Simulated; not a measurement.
The cost of calculations on C3H9ClS3Zr

C3H9ClS3Zr has 17 atoms, and is taken here as neutral and with spin multiplicity 3, which need not be its ground state. A run at the ωB97X-V/x2c-TZVPPall level (466 basis functions) finished in 35 s, on one NVIDIA H100 GPU and 4 threads of an AMD EPYC 7R13 (Zen 3). Every run below took under a minute.

Neighbour distances include: Zr–Cl 2.36 Å, Zr–S 2.39 to 2.41 Å, Zr–C 3.01 to 3.04 Å, C–S 1.82 to 1.83 Å. Single point with forces, computed with an electronic-structure code. Settings: x2c-TZVPPall (466 functions); unrestricted. ωB97X-V took 35 s on one NVIDIA H100 GPU and 4 threads of an AMD EPYC 7R13 (Zen 3). Result: energy −5377.33111 hartree, dipole 5.18 D.

Another geometry was used too. Neighbour distances: Zr–Cl 2.64 Å, Zr–S 2.68 to 2.70 Å, C–S 2.04 to 2.05 Å, C–H 1.22 to 1.23 Å. The geometry need not be a minimum. Single point with forces, run with an electronic-structure code. Settings: STO-3G (87 functions); unrestricted. ωB97 took 49 s on 4 threads of an AMD EPYC 7R13 (Zen 3). Result: energy −5259.86536 hartree, dipole 8.59 D.

The ωB97X-V/x2c-TZVPPall run was launched with:
    dft run in.yaml --threads 4 --pin off --events-out ev --progress --plain --max-ram 46080MiB --backend cuda --devices 0, --max-vram 37GiB

Times are wall-clock times, each measured once on a shared host, where other jobs can slow it. Other jobs may have used the GPU too. The program was a development build of December 2026, and later builds may differ in speed. Unless noted, its times include a search for a lower state from other starts. Results belong to these settings; their convergence is not shown here.
